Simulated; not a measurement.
# C3H7BGaN: results and run times by method

C3H7BGaN has 13 atoms, and is taken here as neutral and with spin multiplicity 1. A run at the CCSD(T)/def2-SVP level (137 basis functions) finished in 37 s, on 2 threads of an Intel Xeon at 2.7 GHz.

Neighbour distances include: Ga–N 1.86 Å, Ga–C 1.96 Å, C–N 1.19 Å, C–C 1.35 Å. Single points, computed with an electronic-structure code. Hardware for each run: 2 threads of an Intel Xeon at 2.7 GHz.

| Method | Basis | Energy (hartree) | Correlation energy (hartree) | Wall time | Notes |
| --- | --- | --- | --- | --- | --- |
| MP2 | def2-TZVPP (301 functions) | −2121.13189 | −1.00772 | 14 s | 14 frozen orbitals |
| CCSD(T) | def2-SVP (137 functions) | −2120.58022 | −0.92575 | 37 s | 14 frozen orbitals |

No ratio is drawn from the two times, since the runs differ in settings.

Another geometry was used too. Neighbour distances include: Ga–N 1.83 Å, Ga–C 2.02 Å, C–N 1.20 Å, C–C 1.31 Å. Single point, run with an electronic-structure code. Settings: def2-SVP (137 functions); no search from other starts. r²SCAN-D4 took 2.3 s on 2 threads of an Intel Xeon at 2.7 GHz. Result: energy −2122.43922 hartree, HOMO–LUMO gap 3.62 eV.

The CCSD(T)/def2-SVP run was launched with `dft run input.yaml --threads 2 --pin off --max-ram 5220MiB --events-out events.jsonl --progress --plain --runs-dir runs`.

Each time is the wall time of a single run on a shared host, where other jobs can slow it. The times of the program are those of a development build of December 2026. Unless noted, its times include a search for a lower state from other starts. Results belong to these settings; their convergence is not shown here.
